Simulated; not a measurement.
# CH9ClOSi3 at 3 levels of theory: results, times and hardware

CH9ClOSi3 (SMILES CO[SiH]([SiH3])[SiH2]Cl) has 15 atoms, and is taken here as neutral and with spin multiplicity 1. A run at the CCSD(T)/def2-SVP level (145 basis functions) needed 55 s, on 2 threads of an Intel Xeon at 2.5 GHz (Skylake/Cascade Lake). Every run below took under a minute.

Neighbour distances include: Si–Cl 2.10 Å, Si–Si 2.35 to 2.36 Å, Si–O 1.69 Å, C–O 1.42 Å. Single points, computed with an electronic-structure code. Each run used 2 threads of an Intel Xeon at 2.5 GHz (Skylake/Cascade Lake).

| Method | Basis | Energy (hartree) | Correlation energy (hartree) | Wall time | Notes |
| --- | --- | --- | --- | --- | --- |
| MP2 | def2-TZVPP (356 functions) | −1445.40564 | −0.97108 | 41 s | 22 frozen orbitals |
| CCSD(T) | def2-SVP (145 functions) | −1444.68854 | −0.86271 | 55 s | 22 frozen orbitals |

No cost ratio is given, since the runs differ in settings.

Another geometry was used too. Neighbour distances include: Si–Cl 2.03 Å, Si–Si 2.31 to 2.33 Å, Si–O 1.63 Å, C–O 1.39 Å. Single point, computed with an electronic-structure code. Settings: def2-SVP (145 functions); no search from other starts. r²SCAN-D4 took 6.6 s on 2 threads of an Intel Xeon at 2.5 GHz (Skylake/Cascade Lake). Result: energy −1446.79642 hartree, HOMO–LUMO gap 4.85 eV.

The CCSD(T)/def2-SVP run was launched with `dft run input.yaml --threads 2 --pin off --max-ram 5220MiB --events-out events.jsonl --progress --plain --runs-dir runs`.

Each time is the wall time of a single run on a host shared with other jobs, which makes it rough. The times of the program are those of a development build of December 2026. Unless noted, its times include a search for a lower state from other starts. Results belong to these settings; their convergence is not shown here.
